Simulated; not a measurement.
# Timings for C4H7N: PBE, CCSD(T) and more

C4H7N (SMILES C=NC(=C)C) has 12 atoms, and is taken here as neutral and with spin multiplicity 1. A run at the CCSD(T)/def2-TZVPP level (253 basis functions) needed 1.7 min, on 4 threads of an Arm Neoverse V2. Every run below took under five minutes.

Neighbour distances: C–N 1.26 to 1.40 Å, C–C 1.33 to 1.49 Å, C–H 1.08 to 1.10 Å. Single points, run with an electronic-structure code. Each run used 4 threads of an Arm Neoverse V2.

| Method | Basis | Energy (hartree) | Correlation energy (hartree) | HOMO–LUMO gap (eV) | Dipole (D) | Wall time | Notes |
| --- | --- | --- | --- | --- | --- | --- | --- |
| PBE-D4 | def2-TZVPP (253 functions) | −211.15225 | – | 3.71 | 1.07 | 1.8 s | also forces |
| r²SCAN-D4 | def2-TZVPP (253 functions) | −211.29600 | – | 4.11 | 1.12 | 3.0 s | also forces |
| PBE0-D4 | def2-TZVPP (253 functions) | −211.17078 | – | 5.95 | – | 1.9 s |  |
| ωB97M-V | def2-TZVPP (253 functions) | −211.32342 | – | 10.35 | 1.21 | 7.5 s | also forces |
| ωB97X-V | def2-TZVPP (253 functions) | −211.35795 | – | 10.54 | – | 5.5 s |  |
| B2PLYP | def2-TZVPP (253 functions) | −211.23536 | – | – | – | 3.9 s | 5 frozen orbitals |
| MP2 | def2-QZVPP (495 functions) | −210.95547 | −0.91433 | – | – | 18 s | 5 frozen orbitals |
| CCSD(T) | def2-TZVPP (253 functions) | −210.96957 | −0.93803 | – | – | 1.7 min | 5 frozen orbitals |

With matching settings and hardware, r²SCAN-D4/def2-TZVPP took about 1.7 times as long as PBE-D4/def2-TZVPP, and ωB97M-V/def2-TZVPP about 4.2 times. No ratio to PBE-D4/def2-TZVPP is drawn for the other higher levels, since the runs differ in settings.

The CCSD(T)/def2-TZVPP run was launched with `dft run in.yaml --threads 4 --pin off --events-out ev --progress --plain --max-ram 10444MiB`.

Each time is the wall time of a single run on a host shared with other jobs, which makes it rough. The times of the program are those of a development build of December 2026. Unless noted, its times include a search for a lower state from other starts. The results hold for the settings shown, and need not be converged.
